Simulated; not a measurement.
# Timings for CH7NSn: HF and r²SCAN

CH7NSn has 10 atoms, and is taken here as neutral and with spin multiplicity 1. A run at the r²SCAN-D4/def2-SVP level (89 basis functions) needed 1.4 s, on 2 threads of an Arm Neoverse V2. Every run below took under ten seconds.

Neighbour distances include: Sn–C 2.36 Å, C–N 1.49 Å, Sn–H 1.88 Å, N–H 1.03 Å. Single points, computed with an electronic-structure code. Each run used 2 threads of an Arm Neoverse V2.

| Method | Basis | Energy (hartree) | Wall time | Notes |
| --- | --- | --- | --- | --- |
| r²SCAN-D4 | def2-SVP (89 functions) | −311.23999 | 1.4 s | no search from other starts; core potential |
| HF | STO-3G (44 functions) | −6058.35202 | 0.28 s |  |

No ratio is drawn from the two times, since the runs differ in settings.

The r²SCAN-D4/def2-SVP run was launched with `dft run input.yaml --threads 2 --pin off --max-ram 4350MiB --events-out events.jsonl --progress --plain --runs-dir runs`.

Times are wall-clock times, each measured once on a shared host, where other jobs can slow it. The times of the program are those of a development build of December 2026. Unless noted, its times include a search for a lower state from other starts. Results belong to these settings; their convergence is not shown here.
